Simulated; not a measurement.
How long does ωB97X take for CH9BN2Si?

CH9BN2Si (SMILES NB(N)C[SiH3]) has 14 atoms, and is taken here as neutral and with spin multiplicity 3, which need not be its ground state. A run at the ωB97X/pcseg-3 level (601 basis functions) finished in 6.2 min, on 4 threads of an Intel Xeon Platinum 8488C (Sapphire Rapids). Every run below took under ten minutes.

Neighbour distances include: Si–C 1.90 Å, B–N 1.41 Å, B–C 1.59 Å, Si–H 1.47 Å. Single point, run with an electronic-structure code. Settings: pcseg-3 (601 functions); unrestricted. ωB97X took 6.2 min on 4 threads of an Intel Xeon Platinum 8488C (Sapphire Rapids). Result: energy −467.29855 hartree.

Another geometry was used too. Neighbour distances include: Si–C 1.90 Å, B–N 1.40 to 1.41 Å, B–C 1.59 Å, Si–H 1.47 Å. Single point, run with an electronic-structure code. Settings: def2-SVP (119 functions); unrestricted; no search from other starts. r²SCAN-D4 took 5.4 s on 2 threads of an Intel Xeon at 2.7 GHz. Result: energy −466.87952 hartree.

The ωB97X/pcseg-3 run was launched with:
    dft run input.yaml --threads 4 --pin off --max-ram 10800MiB --backend cpu --events-out ev --progress --plain --runs-dir out

Each time is the wall time of a single run on a shared host, where other jobs can slow it. The times of the program are those of a development build of December 2026. Unless noted, its times include a search for a lower state from other starts. Results belong to these settings; their convergence is not shown here.
